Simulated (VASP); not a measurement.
# The cost of calculations on CaTiV2Cl

The system is a crystal of composition CaTiV2Cl. A run at the r²SCAN level (5 atoms, 8×8×4 k mesh) needed 15 min in VASP, with 1 MPI rank on an Intel Xeon.

Cell: 5 atoms, space group P4/mmm, edges of 3.637, 3.637 and 7.307 Å, angles of 90°, 19.33 Å³ per atom. Single points with forces, stress and populations, run with VASP 6.6.1. Settings: an 8×8×4 k mesh; spin-polarised.

| Method | Basis | Gap (eV) | Pressure (GPa) | Largest force (eV/Å) | Net moment (μB) | Wall time | Hardware | Notes |
| --- | --- | --- | --- | --- | --- | --- | --- | --- |
| PBE | PAW (Ca_sv, Cl, Ti_sv, V_sv), 500 eV | none | 0.1 | 0.040 | 2.69 | 3.4 min | 1 MPI rank, AMD EPYC (Zen 5) | also fields on a grid |
| r²SCAN | PAW (Ca_sv, Cl, Ti_sv, V_sv), 550 eV | none | 0.6 | 0.056 | 2.93 | 15 min | 1 MPI rank, Intel Xeon |  |

No cost ratio is given, since the runs differ in hardware and settings. The time of r²SCAN includes a first step with PBE, which took 4.1 min.

Each step of the r²SCAN run was launched with `mpirun -np 1 vasp_std > vasp.out`.

Times are wall-clock times, each measured once on a host shared with other jobs, which makes it rough. Results belong to these settings; their convergence is not shown here.
